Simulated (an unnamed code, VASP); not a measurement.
# The cost of calculations on InAlAs2

The system is a crystal of composition InAlAs2. A run at the G₀W₀@PBE level (4 atoms, 4×4×2 k mesh) took 16 min in the unnamed code, on 2 threads of an Arm Neoverse V1.

Cell: 4 atoms, space group P-4m2, edges of 4.161, 4.161 and 5.889 Å, angles of 90°, 25.49 Å³ per atom. Single points, computed with the unnamed code. Settings: no spin polarisation.

| Method | Basis | k mesh | Gap (eV) | Pressure (GPa) | Largest force (eV/Å) | Wall time | Hardware | Notes |
| --- | --- | --- | --- | --- | --- | --- | --- | --- |
| PBE | PAW, 420 eV | 6×6×4 | 0.68 | 1.9 | 0.052 | 5.6 s | 2 threads, Arm Neoverse V1 | also forces, stress and bands on a path |
| r²SCAN | PAW, 500 eV | 6×6×4 | 1.20 | 0.0 | 0.002 | 12 s | 2 threads, Arm Neoverse V1 | also forces, stress and bands on a path |
| HSE06 | PAW, 420 eV | 4×4×2 | 1.49 | 0.1 | 0.010 | 34 s | 4 threads, Arm Neoverse V1 | also forces, stress and bands on a path |
| PBE0 | PAW, 420 eV | 4×4×4 | 2.10 | −0.1 | 0.029 | 1.9 min | 2 threads, Arm Neoverse V1 | also forces, stress and bands on a path |
| G₀W₀@HSE06 | PAW, 420 eV | 4×4×2 | 1.76 | – | – | 8.3 min | 2 threads, Arm Neoverse V1 | 383 empty bands; screening to 140 eV; contour deformation |
| G₀W₀@LDA | PAW, 420 eV | 4×4×2 | 1.17 | – | – | 4.4 min | 2 threads, Arm Neoverse V1 | 383 empty bands; screening to 140 eV; contour deformation |
| G₀W₀@PBE | PAW, 420 eV | 4×4×2 | 1.28 | – | – | 16 min | 2 threads, Arm Neoverse V1 | 704 empty bands; screening to 210 eV; contour deformation |

No ratio to PBE is drawn for the higher levels, since the runs differ in hardware or settings. The 1.76 eV of G₀W₀@HSE06 is a quasiparticle gap; its starting point has 1.49 eV.

Starting cell: 4 atoms, space group P-4m2, edges of 4.204, 4.204 and 5.948 Å, angles of 90°, 26.28 Å³ per atom. Relaxation of cell and atoms, computed with VASP 6.6.1. Settings: plane waves to 600 eV with PAW (Al, As, In_d); a 6×6×4 k mesh; no spin polarisation. r²SCAN result: relaxed volume 25.47 Å³/atom, gap 1.20 eV.

The G₀W₀@PBE run was launched with `dft run input.yaml --threads 2 --pin off --max-ram 3686MiB --backend cpu --events-out ev --progress --plain --runs-dir out`.

Each time is the wall time of a single run on a host shared with other jobs, which makes it rough. The unnamed code was a development build of December 2026, and later builds may differ in speed. Gaps are read on the k mesh, which can miss the band edges. Results belong to these settings; their convergence is not shown here.
